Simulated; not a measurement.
# How long does r²SCAN take for CH6Al2BF?

CH6Al2BF (SMILES [F][AlH2+]12[CH2][B]1[AlH2-]2) has 11 atoms, and is taken here as neutral and with spin multiplicity 1. A run at the r²SCAN-D4/def2-SVP level (108 basis functions) needed 1.8 s, on 2 threads of an Arm Neoverse V2.

Neighbour distances include: Al–Al 2.71 Å, Al–F 1.65 Å, Al–C 2.26 Å, Al–B 2.12 to 2.26 Å. Single points, run with an electronic-structure code. Each one ran with 2 threads of an Arm Neoverse V2.

| Method | Basis | Energy (hartree) | Wall time | Notes |
| --- | --- | --- | --- | --- |
| r²SCAN-D4 | def2-SVP (108 functions) | −650.83260 | 1.8 s | no search from other starts |
| HF | STO-3G (39 functions) | −641.23859 | 0.14 s |  |

No cost ratio is given, since the runs differ in settings.

The r²SCAN-D4/def2-SVP run was launched with `dft run input.yaml --threads 2 --pin off --max-ram 4350MiB --events-out events.jsonl --progress --plain --runs-dir runs`.

Each time is the wall time of a single run on a shared host, where other jobs can slow it. The times of the program are those of a development build of December 2026. Unless noted, its times include a search for a lower state from other starts. Results belong to these settings; their convergence is not shown here.
